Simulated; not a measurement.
# SnH5O4F: results and run times by method

SnH5O4F has 11 atoms, and is taken here as neutral and with spin multiplicity 1. A geometry optimisation at the PBE0/def2-SVP level (121 basis functions) took 31 s, on 4 threads of an Arm Neoverse V2.

Neighbour distances at the start: Sn–O 1.96 to 1.98 Å, F–H 0.92 Å, O–H 0.97 Å. No bond of normal length joins SnH4O4 and HF, which come within 2.20 Å. Geometry optimisation, computed with an electronic-structure code. Settings: def2-SVP (121 functions); core potential. PBE0 took 31 s on 4 threads of an Arm Neoverse V2. Result: energy −617.37168 hartree, dipole 3.59 D.

Neighbour distances at the start: Sn–O 1.93 to 1.96 Å, F–H 0.91 Å, O–H 0.95 Å. No bond of normal length joins SnH4O4 and HF, which come within 2.20 Å. Geometry optimisation, run with an electronic-structure code. Settings: def2-SVP (121 functions); core potential. HF took 54 s on 2 threads of an AMD EPYC 9R45 (Zen 5). Result: energy −614.88353 hartree, dipole 2.66 D.

The PBE0 run was launched with `dft run input.yaml --threads 4 --pin off --max-ram 5120MiB --backend cpu --events-out ev --progress --plain --runs-dir out`.

Each time is the wall time of a single run on a host shared with other jobs, which makes it rough. The times of the program are those of a development build of December 2026. Unless noted, its times include a search for a lower state from other starts. Results belong to these settings; their convergence is not shown here.
